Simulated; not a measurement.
# How long does PBE0 take for CH3BCuF?

CH3BCuF has 7 atoms, and is taken here as neutral and with spin multiplicity 3, which need not be its ground state. A run at the PBE0/def2-TZVPD level (189 basis functions) finished in 18 s, on 2 threads of an Intel Xeon Platinum 8488C (Sapphire Rapids). Every run below took under a minute.

Neighbour distances include: Cu–C 1.93 Å, Cu–B 2.46 Å, B–F 1.35 Å, B–C 1.52 Å. Single point, run with an electronic-structure code. Settings: def2-TZVPD (189 functions); unrestricted. PBE0 took 18 s on 2 threads of an Intel Xeon Platinum 8488C (Sapphire Rapids). Result: energy −1804.72375 hartree.

Another geometry was used too. Neighbour distances include: Cu–C 1.94 Å, Cu–B 2.53 Å, B–F 1.35 Å, B–C 1.52 Å. Single point, computed with an electronic-structure code. Settings: def2-SVP (88 functions); unrestricted; no search from other starts. r²SCAN-D4 took 3.9 s on 2 threads of an Intel Xeon Platinum 8488C (Sapphire Rapids). Result: energy −1804.61973 hartree.

The PBE0/def2-TZVPD run was launched with `dft run input.yaml --threads 2 --pin off --max-ram 4350MiB --events-out events.jsonl --progress --plain --runs-dir runs`.

Each time is the wall time of a single run on a host shared with other jobs, which makes it rough. The times of the program are those of a development build of December 2026. Unless noted, its times include a search for a lower state from other starts. The results hold for the settings shown, and need not be converged.
